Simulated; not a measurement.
# Hg2F3: results and run times by method

Hg2F3 has 5 atoms, and is taken here as neutral and with spin multiplicity 2. A run at the CCSD(T)/def2-SVP level (106 basis functions) took 47 s, on 4 threads of an Intel Xeon 6975P-C (Granite Rapids), building on an earlier run. Every run below took under a minute.

Neighbour distances: Hg–Hg 2.94 Å, Hg–F 1.94 to 2.09 Å. Single points, run with an electronic-structure code. Settings: unrestricted; no search from other starts; core potential; started from an earlier run. Hardware for each run: 4 threads of an Intel Xeon 6975P-C (Granite Rapids).

| Method | Basis | Energy (hartree) | Correlation energy (hartree) | Dipole (D) | Wall time | Notes |
| --- | --- | --- | --- | --- | --- | --- |
| LDA | def2-TZVP (179 functions) | −604.25349 | – | – | 0.85 s |  |
| PBE-D4 | def2-TZVP (179 functions) | −606.38497 | – | 6.16 | 1.6 s | also forces |
| B97M-V | def2-TZVP (179 functions) | −606.45484 | – | – | 4.7 s |  |
| r²SCAN-D4 | def2-TZVP (179 functions) | −606.59746 | – | – | 2.9 s |  |
| B3LYP-D4 | def2-TZVP (179 functions) | −606.68997 | – | – | 2.6 s |  |
| PBE0-D4 | def2-TZVP (179 functions) | −606.27694 | – | – | 2.5 s |  |
| MP2 | def2-TZVP (179 functions) | −605.02482 | −1.63890 | – | 2.8 s | 3 frozen orbitals |
| CCSD(T) | def2-SVP (106 functions) | −604.26680 | −1.27925 | – | 47 s | 3 frozen orbitals |

No ratio to PBE-D4/def2-TZVP is drawn for the higher levels, since the runs differ in settings.

The CCSD(T)/def2-SVP run was launched with `dft run in.yaml --threads 4 --pin off --events-out ev --progress --plain --max-ram 4787MiB`.

Times are wall-clock times, each measured once on a host shared with other jobs, which makes it rough. The times of the program are those of a development build of December 2026. The results hold for the settings shown, and need not be converged.
